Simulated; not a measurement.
# Ca31MgO32 at 2 levels of theory: results, times and hardware

The system is a supercell of composition Ca31MgO32. A run at the HSE06 level (64 atoms, 1×1×1 shifted k mesh) finished in 13 s, on one NVIDIA GB200 GPU and 8 threads of an Arm Neoverse V2. Every run below took under a minute.

Cell: 64 atoms, edges of 9.535 Å, angles of 90°, 13.55 Å³ per atom. Single point with forces, populations and analysis of states, computed with an electronic-structure code. Settings: plane waves to 420 eV with PAW; a 1×1×1 shifted k mesh; no spin polarisation; symmetry off. HSE06 took 13 s on one NVIDIA GB200 GPU and 8 threads of an Arm Neoverse V2. Result: gap 6.12 eV, largest force 0.085 eV/Å.

Starting cell: 64 atoms, edges of 9.535 Å, angles of 90°, 13.55 Å³ per atom. Its atoms' positions may differ from those above. Relaxation of the atoms, computed with an electronic-structure code. Further output: populations. Settings: plane waves to 420 eV with PAW; a 1×1×1 shifted k mesh; no spin polarisation; symmetry off. PBEsol took 3.6 s on one NVIDIA GB200 GPU and 8 threads of an Arm Neoverse V2. Result: gap 4.32 eV.

The HSE06 run was launched with `dft run in.yaml --threads 8 --pin off --max-ram 118750MiB --runs-dir r --events-out ev --progress --plain --backend cuda --devices 0, --max-vram 170GiB`.

Times are wall-clock times, each measured once on a shared host, where other jobs can slow it. Other jobs may have used the GPU too. The program was a development build of December 2026, and later builds may differ in speed. Gaps lie between the cell's highest filled and lowest empty level on the k mesh. The results hold for the settings shown, and need not be converged.
